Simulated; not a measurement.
# C3H5Au: results and run times by method

C3H5Au (SMILES C=C[CH2][Au]) has 9 atoms, and is taken here as neutral and with spin multiplicity 1. A run at the CCSD(T)/def2-TZVP level (163 basis functions) took 3.3 min, on 2 threads of an AMD EPYC (Zen 3). Every run below took under five minutes.

Neighbour distances: Au–C 2.07 Å, C–C 1.34 to 1.48 Å, C–H 1.09 to 1.10 Å. Single point, computed with an electronic-structure code. Settings: def2-TZVP (163 functions); core potential. CCSD(T) (3 frozen orbitals) took 3.3 min on 2 threads of an AMD EPYC (Zen 3). Result: energy −252.26271 hartree, correlation energy −0.96096 hartree.

Another geometry was used too. Neighbour distances: Au–C 2.07 Å, C–C 1.32 to 1.49 Å, C–H 1.08 to 1.09 Å. Single point, computed with an electronic-structure code. Settings: def2-SVP (99 functions); no search from other starts; core potential. r²SCAN-D4 took 6.1 s on 2 threads of an AMD EPYC (Zen 3). Result: energy −252.91590 hartree.

The CCSD(T)/def2-TZVP run was launched with `dft run input.yaml --threads 2 --pin off --max-ram 4350MiB --events-out events.jsonl --progress --plain --runs-dir runs`.

Times are wall-clock times, each measured once on a host shared with other jobs, which makes it rough. The times of the program are those of a development build of December 2026. Unless noted, its times include a search for a lower state from other starts. The results hold for the settings shown, and need not be converged.
